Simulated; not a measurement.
NaPNH3O3 at 2 levels of theory: results, times and hardware

The system is a crystal of composition NaPNH3O3. A run at the r²SCAN level (18 atoms, 5×5×4 k mesh) took 29 s, on 1 thread of an Intel Xeon Platinum 8488C (Sapphire Rapids).

Cell: 18 atoms, space group P6_3, edges of 5.806, 5.806 and 6.141 Å, angles of 90°, 90° and 120°, 9.96 Å³ per atom. Single points with forces, stress, populations, fields on a grid and field gradients, computed with an electronic-structure code. Settings: a 5×5×4 k mesh; no spin polarisation. Each run used 1 thread of an Intel Xeon Platinum 8488C (Sapphire Rapids).

Method  Basis        Gap (eV)  Pressure (GPa)  Largest force (eV/Å)  Wall time
PBE     PAW, 420 eV  5.12      0.3             0.088                 14 s
r²SCAN  PAW, 500 eV  5.65      −4.2            0.588                 29 s

No ratio is drawn from the two times, since the runs differ in settings.

The r²SCAN run was launched with:
    dft run input.yaml --threads 1 --pin off --max-ram 2560MiB --backend cpu --events-out ev --progress --plain --runs-dir out

Each time is the wall time of a single run on a shared host, where other jobs can slow it. The times of the program are those of a development build of December 2026. Gaps are read on the k mesh, which can miss the band edges. The results hold for the settings shown, and need not be converged.
